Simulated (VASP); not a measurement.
# NaCaGaS3O12 at 2 levels of theory: results, times and hardware

The system is a periodic cell of composition NaCaGaS3O12. A run at the r²SCAN level (36 atoms, 3×3×3 k mesh) finished in 62 min in VASP, with 1 MPI rank on an Intel Xeon Platinum 8488C (Sapphire Rapids).

Cell: 36 atoms, space group R3c, edges of 9.181 Å, angles of 57.8°, 14.42 Å³ per atom. Single points with forces, stress and field gradients, run with VASP 6.6.1. Settings: plane waves to 520 eV with PAW (Ca_sv, Ga_d, Na_pv, O, S); a 3×3×3 k mesh; no spin polarisation. Each run used 1 MPI rank on an Intel Xeon Platinum 8488C (Sapphire Rapids).
- PBE: 18 min; gap 2.36 eV, pressure 0.1 GPa, largest force 0.348 eV/Å
- r²SCAN: 62 min; gap 3.03 eV, pressure −4.5 GPa, largest force 0.830 eV/Å

No cost ratio is given, because of possibly different loads on the hosts. From PBE to r²SCAN the gap goes from 2.36 to 3.03 eV. The time of r²SCAN includes a first step with PBE, which took 12 min. A busy host probably lengthened the run of PBE.

Each step of the r²SCAN run was launched with `mpirun -np 1 vasp_std > vasp.out`.

Times are wall-clock times, each measured once on a shared host, where other jobs can slow it. Gaps are read on the k mesh, which can miss the band edges. The results hold for the settings shown, and need not be converged.
